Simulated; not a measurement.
What PBE and r²SCAN cost for VRu

The system is a crystal of composition VRu. A run at the r²SCAN level (4 atoms, 10×10×10 k mesh) finished in 3.5 s, on 1 thread of an AMD EPYC 9R45 (Zen 5). Every run below took under ten seconds.

Starting cell: 4 atoms, space group Fd-3m, edges of 4.238 Å, angles of 60°, 13.45 Å³ per atom. Relaxation of cell and atoms, run with an electronic-structure code. Further output: populations. Settings: plane waves to 420 eV with PAW; a 6×6×6 k mesh; spin-polarised. PBE took 6.5 s on 1 thread of an AMD EPYC 9R45 (Zen 5). Result: relaxed volume 13.73 Å³/atom, no gap.

Another cell: 4 atoms, space group Fd-3m, edges of 4.264 Å, angles of 60°, 13.70 Å³ per atom. Single point with forces and stress, computed with an electronic-structure code. Settings: plane waves to 500 eV with PAW; a 10×10×10 k mesh; no spin polarisation. r²SCAN took 3.5 s on 1 thread of an AMD EPYC 9R45 (Zen 5). Result: no gap, pressure −4.7 GPa.

The r²SCAN run was launched with:
    dft run input.yaml --threads 1 --pin off --max-ram 2560MiB --backend cpu --events-out ev --progress --plain --runs-dir out

Times are wall-clock times, each measured once on a host shared with other jobs, which makes it rough. The times of the program are those of a development build of December 2026. Some runs may not have reached the lowest state. The results hold for the settings shown, and need not be converged.
